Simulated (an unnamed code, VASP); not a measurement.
# What r²SCAN cost for W2SeS3

The system is a crystal of composition W2SeS3. A relaxation of cell and atoms at the r²SCAN+rVV10 level (6 atoms, 6×6×8 k mesh) needed 6.8 min in the unnamed code, on 2 threads of an Intel Xeon at 2.7 GHz.

Starting cell: 6 atoms, space group C2/m, edges of 7.192, 7.192 and 3.022 Å, angles of 92.1°, 92.1° and 38.5°, 16.21 Å³ per atom. Relaxation of cell and atoms, run with the unnamed code. Further output: fields on a grid. Settings: plane waves to 500 eV with PAW; a 6×6×8 k mesh; no spin polarisation. r²SCAN+rVV10 took 6.8 min on 2 threads of an Intel Xeon at 2.7 GHz. Result: relaxed volume 17.00 Å³/atom, no gap.

The cell is the same as at the start above. Single point with forces and stress, computed with VASP 6.6.1. Settings: plane waves to 500 eV with PAW (S, Se, W_sv); a 4×4×6 k mesh; no spin polarisation; PBEsol with 1 MPI rank on an AMD EPYC (Zen 5). Result: no gap, pressure 0.3 GPa, largest force 0.008 eV/Å.

The r²SCAN+rVV10 run was launched with `dft run input.yaml --threads 2 --pin off --max-ram 2211MiB --backend cpu --events-out ev --progress --plain --runs-dir out`.

Each time is the wall time of a single run on a host shared with other jobs, which makes it rough. The unnamed code was a development build of December 2026, and later builds may differ in speed. Results belong to these settings; their convergence is not shown here.
